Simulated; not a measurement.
# How long does CCSD(T) take for B2GeHBr?

B2GeHBr (SMILES Br[B]1[BH][Ge]1) has 5 atoms, and is taken here as neutral and with spin multiplicity 1. A run at the CCSD(T)/def2-TZVP level (164 basis functions) took 25 s, on 2 threads of an Intel Xeon 6975P-C (Granite Rapids).

Neighbour distances: B–Br 1.86 Å, B–Ge 1.91 to 1.92 Å, B–B 1.80 Å, B–H 1.20 Å. Single points, computed with an electronic-structure code. Each one ran with 2 threads of an Intel Xeon 6975P-C (Granite Rapids).
- PBE0 (def2-TZVPD, 194 functions; also forces): 4.2 s; energy −4700.78971 hartree, HOMO–LUMO gap 2.99 eV, dipole 0.28 D
- CCSD(T) (def2-TZVP, 164 functions; 20 frozen orbitals): 25 s; energy −4698.43243 hartree, correlation energy −0.76710 hartree

No cost ratio is given, since the runs differ in settings.

Another geometry was used too. Neighbour distances: B–Br 1.87 Å, B–Ge 1.89 to 1.90 Å, B–B 1.67 Å, B–H 1.17 Å. Single point, run with an electronic-structure code. Settings: def2-SVP (97 functions); no search from other starts. r²SCAN-D4 took 0.76 s on 2 threads of an Intel Xeon 6975P-C (Granite Rapids). Result: energy −4700.74748 hartree, HOMO–LUMO gap 1.52 eV.

The CCSD(T)/def2-TZVP run was launched with `dft run input.yaml --threads 2 --pin off --max-ram 4350MiB --events-out events.jsonl --progress --plain --runs-dir runs`.

Times are wall-clock times, each measured once on a host shared with other jobs, which makes it rough. The program was a development build of December 2026, and later builds may differ in speed. Unless noted, its times include a search for a lower state from other starts. The results hold for the settings shown, and need not be converged.
